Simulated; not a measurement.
The cost of calculations on NbSe2

NbSe2 has 3 atoms, and is taken here with a charge of +1 and with spin multiplicity 3, which need not be its ground state. A run at the PBE0-D4/def2-TZVP level (136 basis functions) took 11 s, on 2 threads of an Arm Neoverse V2.

Neighbour distances: Nb–Se 2.46 Å, Se–Se 2.34 Å. Single points, computed with an electronic-structure code. Settings: def2-TZVP (136 functions); unrestricted; no search from other starts; core potential. Each run used 2 threads of an Arm Neoverse V2.

Method     Energy (hartree)  Wall time  Notes
PBE-D4     −4859.15005       4.6 s      started from an earlier run
r²SCAN-D4  −4859.84639       13 s       started from an earlier run
PBE0-D4    −4859.26118       11 s

No ratio to PBE-D4 is drawn for r²SCAN-D4 or PBE0-D4, because of different settings or a start from an earlier run. ⟨S²⟩ of the unrestricted determinant reaches 2.40, against 2.00 for a pure spin state.

The PBE0-D4 run was launched with:
    dft run in.yaml --threads 2 --pin off --events-out ev --progress --plain --max-ram 4352MiB

Each time is the wall time of a single run on a host shared with other jobs, which makes it rough. The times of the program are those of a development build of December 2026. Results belong to these settings; their convergence is not shown here.
